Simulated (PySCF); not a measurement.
# C6H6N2 at 2 levels of theory: results, times and hardware

C6H6N2 (SMILES CC#Cc1cn[nH]c1) has 14 atoms, and is taken here as neutral and with spin multiplicity 1. An NMR calculation at the PBE0/pcSseg-1 level (166 basis functions) needed 16 s in PySCF, on 1 thread of an Arm Neoverse V1.

Neighbour distances include: N–N 1.34 Å, C–N 1.33 to 1.36 Å, C–C 1.22 to 1.46 Å, N–H 1.01 Å. NMR calculations, computed with PySCF 2.14.0 (with in-house routines). Settings: pcSseg-1 (166 functions); density fitting. Each run used 1 thread of an Arm Neoverse V1.
- OLYP: 26 s; mean C shielding 90.6 ppm, mean H shielding 26.28 ppm, HOMO–LUMO gap 4.48 eV
- PBE0: 16 s; mean C shielding 89.0 ppm, mean H shielding 26.17 ppm, HOMO–LUMO gap 6.41 eV

With matching settings and hardware, PBE0 took about 0.63 times as long as OLYP. A ratio under one can come from fewer iterations or a quieter host.

Each time is the wall time of a single run on a host shared with other jobs, which makes it rough. The results hold for the settings shown, and need not be converged.
